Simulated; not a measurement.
C3FO at 3 levels of theory: results, times and hardware

C3FO has 5 atoms, and is taken here with a charge of +1 and with spin multiplicity 1. A run at the CCSD(T)/def2-TZVPP level (155 basis functions) finished in 29 s, on 2 threads of an Arm Neoverse V2.

Neighbour distances: C–F 1.22 Å, C–O 1.21 to 1.41 Å, C–C 1.23 to 1.53 Å. Single points, computed with an electronic-structure code. Each run used 2 threads of an Arm Neoverse V2.

Method     Basis                    Energy (hartree)  Wall time  Notes
r²SCAN-D4  def2-SVP (70 functions)  −288.41782        0.84 s     no search from other starts
HF         STO-3G (25 functions)    −283.56943        0.08 s

No ratio is drawn from the two times, since the runs differ in settings.

Another geometry was used too. Neighbour distances: C–F 1.23 Å, C–O 1.24 to 1.45 Å, C–C 1.22 to 1.56 Å. Single point, computed with an electronic-structure code. Settings: def2-TZVPP (155 functions). CCSD(T) (5 frozen orbitals) took 29 s on 2 threads of an Arm Neoverse V2. Result: energy −288.37897 hartree, correlation energy −0.93766 hartree.

The CCSD(T)/def2-TZVPP run was launched with:
    dft run input.yaml --threads 2 --pin off --max-ram 4350MiB --events-out events.jsonl --progress --plain --runs-dir runs

Times are wall-clock times, each measured once on a shared host, where other jobs can slow it. The program was a development build of December 2026, and later builds may differ in speed. Unless noted, its times include a search for a lower state from other starts. Results belong to these settings; their convergence is not shown here.
